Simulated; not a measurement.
# Timings for CCuO: PBE, CCSDT(Q) and more

CCuO has 3 atoms, and is taken here with a charge of +1 and with spin multiplicity 3, which need not be its ground state. A run at the CCSDT(Q)/def2-SVP level (59 basis functions) finished in 26 s, on one NVIDIA H100 GPU and 2 threads of an AMD EPYC 7R13 (Zen 3). Every run below took under a minute.

Neighbour distances: Cu–C 1.92 Å, C–O 1.12 Å. Single points, computed with an electronic-structure code. Settings: def2-SVP (59 functions); unrestricted.

| Method | Energy (hartree) | Correlation energy (hartree) | Wall time | Hardware | Notes |
| --- | --- | --- | --- | --- | --- |
| PBE | −1752.71706 | – | 9.0 s | 1 thread, AMD EPYC 7R13 (Zen 3) |  |
| r²SCAN | −1753.02261 | – | 19 s | 1 thread, AMD EPYC 7R13 (Zen 3) |  |
| HF | −1751.04479 | – | 2.8 s | 1 thread, AMD EPYC 7R13 (Zen 3) |  |
| B3LYP | −1753.14136 | – | 6.0 s | 1 thread, AMD EPYC 7R13 (Zen 3) |  |
| PBE0 | −1752.72951 | – | 6.0 s | 1 thread, AMD EPYC 7R13 (Zen 3) |  |
| ωB97M-V | −1752.98127 | – | 12 s | 1 thread, AMD EPYC 7R13 (Zen 3) |  |
| B2PLYP | −1752.66936 | – | 16 s | 1 thread, AMD EPYC 7R13 (Zen 3) | 11 frozen orbitals |
| RPA@PBE | −1751.73551 | −0.76969 | 12 s | 1 thread, AMD EPYC 7R13 (Zen 3) | 11 frozen orbitals |
| CCSD(T) | −1751.55410 | −0.50932 | 36 s | 1 thread, AMD EPYC 7R13 (Zen 3) | 11 frozen orbitals |
| CCSDT(Q) | −1751.55500 | −0.51021 | 26 s | 1 × NVIDIA H100 + 2 threads, AMD EPYC 7R13 (Zen 3) | 11 frozen orbitals |

No ratio to PBE is drawn for the higher levels, because of different hardware or searches for a lower state. CCSDT(Q) lies 0.90 millihartree below CCSD(T).

The CCSDT(Q) run was launched with `dft run in.yaml --threads 2 --pin off --events-out ev --progress --plain --max-ram 23808MiB --backend cuda --devices 0, --max-vram 18GiB`.

Times are wall-clock times, each measured once on a shared host, where other jobs can slow it. Other jobs may have used the GPU too. The program was a development build of December 2026, and later builds may differ in speed. Unless noted, its times include a search for a lower state from other starts. The results hold for the settings shown, and need not be converged.
